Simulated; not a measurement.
# What r²SCAN and CCSD(T) cost for CH3BFLiO

CH3BFLiO has 8 atoms, and is taken here as neutral and with spin multiplicity 1. A run at the CCSD(T)/def2-TZVP level (156 basis functions) needed 43 s, on 2 threads of an Arm Neoverse V1. Every run below took under a minute.

Neighbour distances include: B–F 1.35 Å, B–O 1.44 Å, B–C 1.47 Å, Li–O 1.86 Å. Single points, computed with an electronic-structure code. Each one ran with 2 threads of an Arm Neoverse V1.
- PBE0 (def2-TZVPD, 198 functions; also forces): 5.4 s; energy −247.30147 hartree, HOMO–LUMO gap 4.42 eV, dipole 5.51 D
- CCSD(T) (def2-TZVP, 156 functions; 4 frozen orbitals): 43 s; energy −247.12321 hartree, correlation energy −0.84659 hartree

No ratio is drawn from the two times, since the runs differ in settings.

Another geometry was used too. Neighbour distances include: B–F 1.36 Å, B–O 1.44 Å, B–C 1.47 Å, Li–O 1.90 Å. Single point, computed with an electronic-structure code. Settings: def2-SVP (80 functions); no search from other starts. r²SCAN-D4 took 1.6 s on 2 threads of an Arm Neoverse V1. Result: energy −247.16236 hartree.

The CCSD(T)/def2-TZVP run was launched with `dft run input.yaml --threads 2 --pin off --max-ram 4350MiB --events-out events.jsonl --progress --plain --runs-dir runs`.

Each time is the wall time of a single run on a host shared with other jobs, which makes it rough. The program was a development build of December 2026, and later builds may differ in speed. Unless noted, its times include a search for a lower state from other starts. The results hold for the settings shown, and need not be converged.
